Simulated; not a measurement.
# WPH8Cl at 2 levels of theory: results, times and hardware

WPH8Cl has 11 atoms, and is taken here as neutral and with spin multiplicity 1. A geometry optimisation at the PBE0-D4/def2-SVP level (108 basis functions) took 93 s, on 2 threads of an Intel Xeon Platinum 8259CL (Cascade Lake).

Neighbour distances at the start: W–P 2.44 Å, W–H 1.67 to 1.72 Å, Cl–H 1.33 Å, P–H 1.41 to 1.42 Å. No bond of normal length joins WPH7 and HCl, which come within 2.62 Å. Geometry optimisation, computed with an electronic-structure code. Settings: def2-SVP (108 functions); core potential. BHLYP took 19 s on 2 threads of an AMD EPYC 9R45 (Zen 5). Result: energy −872.92097 hartree, dipole 3.46 D.

Neighbour distances at the start: W–P 2.43 Å, W–H 1.67 to 1.73 Å, Cl–H 1.33 Å, P–H 1.43 Å. No bond of normal length joins WPH7 and HCl, which come within 2.62 Å. Geometry optimisation, run with an electronic-structure code. Settings: def2-SVP (108 functions); core potential. PBE0-D4 took 93 s on 2 threads of an Intel Xeon Platinum 8259CL (Cascade Lake). Result: energy −872.79647 hartree, dipole 3.42 D.

The PBE0-D4 run was launched with `dft run input.yaml --threads 2 --pin off --max-ram 3072MiB --backend cpu --events-out ev --progress --plain --runs-dir out`.

Each time is the wall time of a single run on a shared host, where other jobs can slow it. The times of the program are those of a development build of December 2026. Unless noted, its times include a search for a lower state from other starts. The results hold for the settings shown, and need not be converged.
